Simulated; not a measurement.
# How long does CCSD(T) take for CH4ClF3GeSi?

CH4ClF3GeSi (SMILES F[C](F)(F)[GeH2][SiH2]Cl) has 11 atoms, and is taken here as neutral and with spin multiplicity 1. A run at the CCSD(T)/def2-SVP level (144 basis functions) finished in 55 s, on 2 threads of an Arm Neoverse V2.

Neighbour distances include: Ge–Si 2.38 Å, Ge–C 2.00 Å, Si–Cl 2.08 Å, C–F 1.34 Å. Single points, run with an electronic-structure code. Hardware for each run: 2 threads of an Arm Neoverse V2.

| Method | Basis | Energy (hartree) | Correlation energy (hartree) | Wall time | Notes |
| --- | --- | --- | --- | --- | --- |
| MP2 | def2-TZVPP (312 functions) | −3164.00414 | −1.46706 | 16 s | 23 frozen orbitals |
| CCSD(T) | def2-SVP (144 functions) | −3162.79671 | −1.20820 | 55 s | 23 frozen orbitals |

No cost ratio is given, since the runs differ in settings.

Another geometry was used too. Neighbour distances include: Ge–Si 2.36 Å, Ge–C 2.00 Å, Si–Cl 2.00 Å, C–F 1.34 to 1.35 Å. Single point, computed with an electronic-structure code. Settings: def2-SVP (144 functions); no search from other starts. r²SCAN-D4 took 3.6 s on 2 threads of an Arm Neoverse V2. Result: energy −3165.81834 hartree, HOMO–LUMO gap 6.20 eV.

The CCSD(T)/def2-SVP run was launched with `dft run input.yaml --threads 2 --pin off --max-ram 5220MiB --events-out events.jsonl --progress --plain --runs-dir runs`.

Each time is the wall time of a single run on a shared host, where other jobs can slow it. The program was a development build of December 2026, and later builds may differ in speed. Unless noted, its times include a search for a lower state from other starts. Results belong to these settings; their convergence is not shown here.
